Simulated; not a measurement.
SnF2 at 3 levels of theory: results, times and hardware

The system is a crystal of composition SnF2. A run at the HSE06 level (6 atoms, 2×2×4 k mesh) finished in 10 s, on 4 threads of an Arm Neoverse V2. Every run below took under five minutes.

Cell: 6 atoms, space group P4_2/mnm, edges of 5.425, 5.425 and 3.875 Å, angles of 90°, 19.00 Å³ per atom. Single points with forces and stress, run with an electronic-structure code. Settings: no spin polarisation.

Method  Basis        k mesh  Gap (eV)  Pressure (GPa)  Largest force (eV/Å)  Wall time  Hardware
PBE     PAW, 420 eV  4×4×4   2.59      2.4             0.031                 1.1 s      4 threads, Arm Neoverse V2
r²SCAN  PAW, 500 eV  4×4×6   2.79      0.0             0.000                 7.1 s      2 threads, Arm Neoverse V1
HSE06   PAW, 420 eV  2×2×4   3.51      1.2             0.006                 10 s       4 threads, Arm Neoverse V2

No ratio to PBE is drawn for r²SCAN or HSE06, since the runs differ in hardware or settings.

Starting cell: 6 atoms, space group P4_2/mnm, edges of 4.560, 4.560 and 3.067 Å, angles of 90°, 10.63 Å³ per atom. Relaxation of cell and atoms, computed with an electronic-structure code. Settings: plane waves to 500 eV with PAW; a 4×4×6 k mesh; no spin polarisation. r²SCAN took 69 s on 1 thread of an AMD EPYC 7R43 (Zen 3). Result: relaxed volume 19.06 Å³/atom, gap 2.79 eV.

The HSE06 run was launched with:
    dft run input.yaml --threads 4 --pin off --max-ram 4608MiB --backend cpu --events-out ev --progress --plain --runs-dir out

Each time is the wall time of a single run on a shared host, where other jobs can slow it. The program was a development build of December 2026, and later builds may differ in speed. Gaps are read on the k mesh, which can miss the band edges. Results belong to these settings; their convergence is not shown here.
